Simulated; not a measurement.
# What r²SCAN and CCSD(T) cost for AlGeSiH6F

AlGeSiH6F (SMILES [F][AlH][GeH2][SiH3]) has 10 atoms, and is taken here as neutral and with spin multiplicity 1. A run at the CCSD(T)/def2-SVP level (112 basis functions) took 5.7 s, on 2 threads of an Intel Xeon 6975P-C (Granite Rapids). Every run below took under ten seconds.

Neighbour distances include: Ge–Si 2.41 Å, Al–Ge 2.48 Å, Al–F 1.66 Å, Ge–H 1.55 Å. Single points, run with an electronic-structure code. Hardware for each run: 2 threads of an Intel Xeon 6975P-C (Granite Rapids).
- PBE0 (def2-TZVPD, 234 functions; also forces): 6.0 s; energy −2711.91183 hartree, HOMO–LUMO gap 5.82 eV, dipole 1.38 D
- MP2 (def2-TZVPP, 247 functions; 20 frozen orbitals): 4.5 s; energy −2710.00947 hartree, correlation energy −0.71847 hartree
- CCSD(T) (def2-SVP, 112 functions; 20 frozen orbitals): 5.7 s; energy −2709.35178 hartree, correlation energy −0.64351 hartree

No ratio to PBE0/def2-TZVPD is drawn for MP2/def2-TZVPP or CCSD(T)/def2-SVP, since the runs differ in settings.

Another geometry was used too. Neighbour distances include: Ge–Si 2.36 Å, Al–Ge 2.42 Å, Al–F 1.65 Å, Ge–H 1.53 Å. Single point, run with an electronic-structure code. Settings: def2-SVP (112 functions); no search from other starts. r²SCAN-D4 took 1.1 s on 2 threads of an Intel Xeon 6975P-C (Granite Rapids). Result: energy −2711.82658 hartree, HOMO–LUMO gap 4.98 eV.

The CCSD(T)/def2-SVP run was launched with `dft run input.yaml --threads 2 --pin off --max-ram 4350MiB --events-out events.jsonl --progress --plain --runs-dir runs`.

Times are wall-clock times, each measured once on a shared host, where other jobs can slow it. The times of the program are those of a development build of December 2026. Unless noted, its times include a search for a lower state from other starts. Results belong to these settings; their convergence is not shown here.
